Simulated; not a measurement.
# C2H8FInSe at 2 levels of theory: results, times and hardware

C2H8FInSe has 13 atoms, and is taken here with a charge of −1 and with spin multiplicity 2. A run at the BHLYP/ANO-RCC-VTZP level (313 basis functions) took 2.6 min, on 4 threads of an Arm Neoverse V1.

Neighbour distances include: In–Se 2.99 Å, In–F 2.03 Å, In–C 2.14 Å, Se–H 1.47 to 1.49 Å. Single points, run with an electronic-structure code. Settings: unrestricted. Each one ran with 4 threads of an Arm Neoverse V1.

| Method | Basis | Energy (hartree) | Wall time | Notes |
| --- | --- | --- | --- | --- |
| PBEsol | def2-SVP (140 functions) | −2769.03190 | 9.0 s | core potential |
| BHLYP | ANO-RCC-VTZP (313 functions) | −8491.76390 | 2.6 min |  |

No cost ratio is given, since the runs differ in settings.

The BHLYP/ANO-RCC-VTZP run was launched with `dft run in.yaml --threads 4 --pin off --events-out ev --progress --plain --max-ram 11315MiB`.

Times are wall-clock times, each measured once on a host shared with other jobs, which makes it rough. The times of the program are those of a development build of December 2026. Unless noted, its times include a search for a lower state from other starts. The results hold for the settings shown, and need not be converged.
